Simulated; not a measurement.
The cost of calculations on FeN

FeN has 2 atoms, and is taken here with a charge of +1 and with spin multiplicity 7, which need not be its ground state. A run at the CCSDT(Q)/def2-SVP level (45 basis functions) finished in 78 s, on 1 thread of an AMD EPYC 7B13 (Zen 3). Every run below took under five minutes.

Neighbour distances: Fe–N 1.61 Å. Single points, computed with an electronic-structure code. Hardware for each run: 1 thread of an AMD EPYC 7B13 (Zen 3).

Method    Basis                      Energy (hartree)  Correlation energy (hartree)  Wall time  Notes
PBE       def2-SVP (45 functions)    −1317.46746       –                             9.0 s      unrestricted
r²SCAN    def2-SVP (45 functions)    −1317.73064       –                             9.5 s      unrestricted
HF        def2-SVP (45 functions)    −1316.24278       –                             3.3 s      unrestricted
B3LYP     def2-SVP (45 functions)    −1317.79317       –                             3.7 s      unrestricted
PBE0      def2-SVP (45 functions)    −1317.48191       –                             2.6 s      unrestricted
ωB97M-V   def2-SVP (45 functions)    −1317.67229       –                             9.5 s      unrestricted
B2PLYP    def2-SVP (45 functions)    −1317.41751       –                             6.5 s      10 frozen orbitals; unrestricted
MP2       def2-mTZVP (52 functions)  −1316.86168       −0.40291                      21 s       6 frozen orbitals; restricted open-shell; also forces
RPA@PBE   def2-SVP (45 functions)    −1316.63899       −0.45166                      13 s       10 frozen orbitals; unrestricted
CCSD(T)   def2-SVP (45 functions)    −1316.51916       −0.30537                      35 s       10 frozen orbitals; restricted open-shell
CCSDT(Q)  def2-SVP (45 functions)    −1316.52041       −0.30661                      78 s       10 frozen orbitals; restricted open-shell

No ratio to PBE/def2-SVP is drawn for the higher levels, because of different settings or searches for a lower state. CCSDT(Q)/def2-SVP lies 1.25 millihartree below CCSD(T)/def2-SVP. The T1 diagnostic reaches 0.076, so coupled cluster is less dependable here than usual.

The CCSDT(Q)/def2-SVP run was launched with:
    dft run in.yaml --threads 1 --pin off --events-out ev --progress --plain --max-ram 2393MiB

Each time is the wall time of a single run on a shared host, where other jobs can slow it. The times of the program are those of a development build of December 2026. Unless noted, its times include a search for a lower state from other starts. Results belong to these settings; their convergence is not shown here.
